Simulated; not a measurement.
# C2HBSn: results and run times by method

C2HBSn (SMILES [BH]1[C]2=[C]=[Sn]12) has 5 atoms, and is taken here as neutral and with spin multiplicity 3, which need not be its ground state. A run at the PBE0/def2-TZVPD level (176 basis functions) took 15 s, on 1 thread of an Arm Neoverse V2.

Neighbour distances include: Sn–C 2.45 to 2.50 Å, B–Sn 2.39 Å, C–C 1.28 Å, B–C 1.44 Å. Single points, computed with an electronic-structure code. Settings: unrestricted. Each run used 1 thread of an Arm Neoverse V2.
- r²SCAN-D4 (def2-SVP, 73 functions; no search from other starts; core potential): 4.2 s; energy −315.72984 hartree
- HF (STO-3G, 43 functions): 3.3 s; energy −6062.82594 hartree

No ratio is drawn from the two times, since the runs differ in settings. ⟨S²⟩ of the unrestricted determinant reaches 2.20, against 2.00 for a pure spin state.

Another geometry was used too. Neighbour distances include: Sn–C 2.30 to 2.42 Å, B–Sn 2.37 Å, C–C 1.30 Å, B–C 1.46 Å. Single point, computed with an electronic-structure code. Settings: def2-TZVPD (176 functions); unrestricted; core potential. PBE0 took 15 s on 1 thread of an Arm Neoverse V2. Result: energy −315.70019 hartree.

The PBE0/def2-TZVPD run was launched with `dft run input.yaml --threads 1 --pin off --max-ram 2610MiB --events-out events.jsonl --progress --plain --runs-dir runs`.

Times are wall-clock times, each measured once on a host shared with other jobs, which makes it rough. The times of the program are those of a development build of December 2026. Unless noted, its times include a search for a lower state from other starts. Results belong to these settings; their convergence is not shown here.
